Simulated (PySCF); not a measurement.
# The cost of calculations on C4H7O

C4H7O (SMILES C1=CC[OH+]C1) has 12 atoms, and is taken here with a charge of +1 and with spin multiplicity 1. A run at the ωB97X-D3(BJ)/def2-TZVP level (197 basis functions) took 9.4 s in PySCF, on 1 thread of an Arm Neoverse V1. Every run below took under ten seconds.

Neighbour distances: C–O 1.49 Å, C–C 1.33 to 1.49 Å, O–H 0.97 Å, C–H 1.09 to 1.10 Å. Single points, run with PySCF 2.14.0 (with in-house routines). Settings: def2-TZVP (197 functions); density fitting. Each one ran with 1 thread of an Arm Neoverse V1.
- HF: 2.5 s; energy −230.20204 hartree, HOMO–LUMO gap 13.16 eV
- ωB97X-D3(BJ): 9.4 s; energy −231.72117 hartree, HOMO–LUMO gap 11.93 eV

No ratio is drawn from the two times, because of a very short run.

Each time is the wall time of a single run on a shared host, where other jobs can slow it. The results hold for the settings shown, and need not be converged.
